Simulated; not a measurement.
# La16NO24: results and run times by method

The system is a supercell of composition La16NO24 with a charge of −1 per cell. A run at the HSE06 level (41 atoms, 1×1×1 shifted k mesh) took 3.8 min, on 8 threads of an Intel Xeon at 2.5 GHz (Skylake/Cascade Lake), building on an earlier run. Every run below took under five minutes.

Cell: 41 atoms, edges of 7.881, 7.881 and 12.376 Å, angles of 90°, 90° and 120°, 16.24 Å³ per atom. Single points with forces, run with an electronic-structure code. Settings: a 1×1×1 shifted k mesh; no spin polarisation. Each run used 8 threads of an Intel Xeon at 2.5 GHz (Skylake/Cascade Lake).

| Method | Basis | Gap (eV) | Largest force (eV/Å) | Wall time | Notes |
| --- | --- | --- | --- | --- | --- |
| LDA | PAW (an earlier set), 420 eV | 2.62 | 0.615 | 25 s |  |
| PBE | PAW (an earlier set), 550 eV | 2.75 | 0.022 | 22 s |  |
| r²SCAN | PAW (an earlier set), 500 eV | 3.06 | 0.052 | 28 s |  |
| HSE06 | PAW (an earlier set), 420 eV | 4.02 | 0.298 | 3.8 min | started from an earlier run; also populations and analysis of states |

No ratio to PBE is drawn for r²SCAN or HSE06, since the runs differ in settings. The gap is 1.40 eV wider with HSE06 than with LDA.

The HSE06 run was launched with `dft run input.yaml --threads 8 --pin off --max-ram 19783MiB --backend cpu --events-out ev --progress --plain --runs-dir out`.

Times are wall-clock times, each measured once on a host shared with other jobs, which makes it rough. The times of the program are those of a development build of December 2026. Gaps lie between the cell's highest filled and lowest empty level on the k mesh. The 1×1×1 mesh is coarse, and a denser one would cost more. Results belong to these settings; their convergence is not shown here.
